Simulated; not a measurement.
# CH5FN2O: results and run times by method

CH5FN2O has 10 atoms, and is taken here as neutral and with spin multiplicity 1. A run at the PBE0-D4/def2-SVP level needed 3.2 s, on 4 threads of a virtual AMD Turin. Every run below took under five minutes.

Neighbour distances at the start include: C–O 1.39 Å, C–N 1.33 to 1.43 Å, F–H 0.96 Å, O–H 1.01 Å. No bond of normal length joins CH4N2O and HF, which come within 2.15 Å. Geometry optimisation, computed with an electronic-structure code. Settings: STO-3G (30 functions); unrestricted. LDA took 60 s on 1 thread of an Intel Xeon at 2.5 GHz (Skylake/Cascade Lake). Result: energy −318.77418 hartree, dipole 2.92 D.

Another geometry was used too. Neighbour distances: C–O 1.30 Å, C–N 1.31 to 1.35 Å, O–H 1.02 Å, N–H 1.01 to 1.18 Å. No bond of normal length joins CH5N2O and F, which come within 1.26 Å. The geometry need not be a minimum. Single point with forces, run with an electronic-structure code. Settings: def2-SVP; no search from other starts. PBE0-D4 took 3.2 s on 4 threads of a virtual AMD Turin. Result: energy −325.13319 hartree.

The PBE0-D4/def2-SVP run was launched with `dft run in.yaml --threads 4 --pin off --events-out ev --progress --plain --max-ram 9574MiB`.

Each time is the wall time of a single run on a shared host, where other jobs can slow it. The program was a development build of December 2026, and later builds may differ in speed. Unless noted, its times include a search for a lower state from other starts. Results belong to these settings; their convergence is not shown here.
